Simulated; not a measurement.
# How long does r²SCAN take for Na2SrAl4B4O14?

The system is a periodic cell of composition Na2SrAl4B4O14. A run at the r²SCAN level (25 atoms, 5×5×2 k mesh) finished in 1.7 min, on 1 thread of an AMD EPYC 7R13 (Zen 3). Every run below took under five minutes.

Cell: 25 atoms, space group P3, edges of 4.953, 4.953 and 15.990 Å, angles of 90°, 90° and 120°, 13.59 Å³ per atom. Single points with forces, stress, populations and field gradients, run with an electronic-structure code. Settings: a 5×5×2 k mesh; no spin polarisation. Each run used 1 thread of an AMD EPYC 7R13 (Zen 3).

| Method | Basis | Gap (eV) | Pressure (GPa) | Largest force (eV/Å) | Wall time | Notes |
| --- | --- | --- | --- | --- | --- | --- |
| PBE | PAW, 420 eV | 2.51 | −0.2 | 0.189 | 49 s |  |
| r²SCAN | PAW, 500 eV | 2.96 | −3.7 | 0.259 | 1.7 min | also fields on a grid |

No cost ratio is given, since the runs differ in settings.

The r²SCAN run was launched with `dft run input.yaml --threads 1 --pin off --max-ram 2560MiB --backend cpu --events-out ev --progress --plain --runs-dir out`.

Each time is the wall time of a single run on a shared host, where other jobs can slow it. The program was a development build of December 2026, and later builds may differ in speed. Gaps are read on the k mesh, which can miss the band edges. Results belong to these settings; their convergence is not shown here.
